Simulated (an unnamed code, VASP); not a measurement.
# What PBE and HSE06 cost for GaB3Sb4

The system is a crystal of composition GaB3Sb4. A run at the HSE06 level (8 atoms, 4×4×4 k mesh) took 2.3 min in the unnamed code, on 4 threads of an Intel Xeon Platinum 8259CL (Cascade Lake).

Cell: 8 atoms, space group P-43m, edges of 5.480 Å, angles of 90°, 20.57 Å³ per atom. Single points with forces, stress and bands on a path, run with the unnamed code. Settings: no spin polarisation. Each run used 4 threads of an Intel Xeon Platinum 8259CL (Cascade Lake).

| Method | Basis | k mesh | Gap (eV) | Pressure (GPa) | Largest force (eV/Å) | Wall time | Notes |
| --- | --- | --- | --- | --- | --- | --- | --- |
| PBE | PAW, 420 eV | 6×6×6 | none | 1.6 | 0.129 | 8.9 s |  |
| r²SCAN | PAW, 500 eV | 6×6×6 | none | 0.0 | 0.050 | 8.3 s |  |
| HSE06 | PAW, 420 eV | 4×4×4 | 0.24 | −0.8 | 0.051 | 2.3 min | also fields on a grid |

No ratio to PBE is drawn for r²SCAN or HSE06, since the runs differ in settings.

Starting cell: 8 atoms, space group P-43m, edges of 5.513 Å, angles of 90°, 20.94 Å³ per atom. Relaxation of cell and atoms, run with VASP 6.6.1. Settings: plane waves to 550 eV with PAW (B, Ga_d, Sb); a 4×4×4 k mesh; no spin polarisation; r²SCAN. Result: relaxed volume 20.65 Å³/atom, no gap.

r²SCAN includes a first relaxation with PBE.

The HSE06 run was launched with `dft run input.yaml --threads 4 --pin off --max-ram 6451MiB --backend cpu --events-out ev --progress --plain --runs-dir out`.

Times are wall-clock times, each measured once on a host shared with other jobs, which makes it rough. The unnamed code was a development build of December 2026, and later builds may differ in speed. Gaps are read on the k mesh, which can miss the band edges. The results hold for the settings shown, and need not be converged.
